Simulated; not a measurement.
# C2H3NOSe at 2 levels of theory: results, times and hardware

C2H3NOSe (SMILES C=N[C-]=[O+][SeH]) has 8 atoms, and is taken here as neutral and with spin multiplicity 1. A run at the r²SCAN-D4/def2-SVP level (103 basis functions) needed 0.56 s, on 2 threads of an AMD EPYC 9R45 (Zen 5). Every run below took under ten seconds.

Neighbour distances include: Se–O 2.30 Å, C–O 1.18 Å, C–N 1.21 to 1.29 Å, Se–H 1.44 Å. Single points, computed with an electronic-structure code. Each one ran with 2 threads of an AMD EPYC 9R45 (Zen 5).
- r²SCAN-D4 (def2-SVP, 103 functions; no search from other starts): 0.56 s; energy −2608.86714 hartree
- HF (STO-3G, 41 functions): 0.12 s; energy −2577.44306 hartree

No cost ratio is given, since the runs differ in settings.

The r²SCAN-D4/def2-SVP run was launched with `dft run input.yaml --threads 2 --pin off --max-ram 4350MiB --events-out events.jsonl --progress --plain --runs-dir runs`.

Times are wall-clock times, each measured once on a shared host, where other jobs can slow it. The program was a development build of December 2026, and later builds may differ in speed. Unless noted, its times include a search for a lower state from other starts. The results hold for the settings shown, and need not be converged.
